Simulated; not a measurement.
# The cost of calculations on Ca9Mg7O16

The system is a periodic cell of composition Ca9Mg7O16. A run at the HSE06 level (64 atoms, 1×1×1 k mesh) finished in 10 s, on one NVIDIA GB200 GPU and 8 threads of an Arm Neoverse V2. Every run below took under a minute.

Cell: 64 atoms, space group P1, edges of 9.131 Å, angles of 90°, 11.90 Å³ per atom. Single points with forces, populations and analysis of states, computed with an electronic-structure code. Settings: a 1×1×1 k mesh; no spin polarisation. Each run used one NVIDIA GB200 GPU and 8 threads of an Arm Neoverse V2.
- r²SCAN (plane waves to 500 eV with PAW): 2.8 s; gap 4.71 eV, largest force 0.233 eV/Å
- HSE06 (plane waves to 420 eV with PAW): 10 s; gap 5.57 eV, largest force 0.231 eV/Å

No ratio is drawn from the two times, since the runs differ in settings.

The HSE06 run was launched with `dft run in.yaml --threads 8 --pin off --max-ram 118750MiB --runs-dir r --events-out ev --progress --plain --backend cuda --devices 0, --max-vram 170GiB`.

Times are wall-clock times, each measured once on a shared host, where other jobs can slow it. Other jobs may have used the GPU too. The program was a development build of December 2026, and later builds may differ in speed. Gaps are read on the k mesh, which can miss the band edges. The results hold for the settings shown, and need not be converged.
